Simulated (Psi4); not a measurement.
# The cost of calculations on CH4NO

CH4NO (SMILES CN[O]) has 7 atoms, and is taken here as neutral and with spin multiplicity 4, which need not be its ground state. A run at the B3LYP/aug-cc-pVDZ level (105 basis functions) finished in 38 s in Psi4, on 1 thread of an AMD EPYC 9R45 (Zen 5). Every run below took under five minutes.

Neighbour distances: N–O 1.27 Å, C–N 1.43 Å, N–H 1.02 Å, C–H 1.09 to 1.10 Å. Single points, run with Psi4 1.11. Settings: unrestricted.
- r²SCAN (aug-cc-pVDZ, 105 functions; also forces): 71 s on 1 thread of an Intel Xeon 6975P-C (Granite Rapids); energy −170.11334 hartree, dipole 6.15 D
- HF (3-21G, 35 functions): 1.1 s on 1 thread of an AMD EPYC 9R45 (Zen 5); energy −168.20646 hartree, dipole 3.86 D
- B3LYP (aug-cc-pVDZ, 105 functions): 38 s on 1 thread of an AMD EPYC 9R45 (Zen 5); energy −170.20307 hartree, dipole 5.43 D
- HSE06 (aug-cc-pVDZ, 105 functions): 52 s on 1 thread of an AMD EPYC 9R45 (Zen 5); energy −170.02802 hartree, dipole 5.84 D
- PBE0 (aug-cc-pVDZ, 105 functions; also forces): 40 s on 1 thread of an Intel Xeon 6975P-C (Granite Rapids); energy −170.01321 hartree, dipole 5.98 D

With matching settings and hardware, PBE0/aug-cc-pVDZ took about 0.57 times as long as r²SCAN/aug-cc-pVDZ. A ratio under one can come from fewer iterations or a quieter host. No ratio to r²SCAN/aug-cc-pVDZ is drawn for B3LYP/aug-cc-pVDZ or HSE06/aug-cc-pVDZ, since the runs differ in hardware and settings.

The B3LYP/aug-cc-pVDZ run was launched with `python calc.py`.

Times are wall-clock times, each measured once on a shared host, where other jobs can slow it. The results hold for the settings shown, and need not be converged.
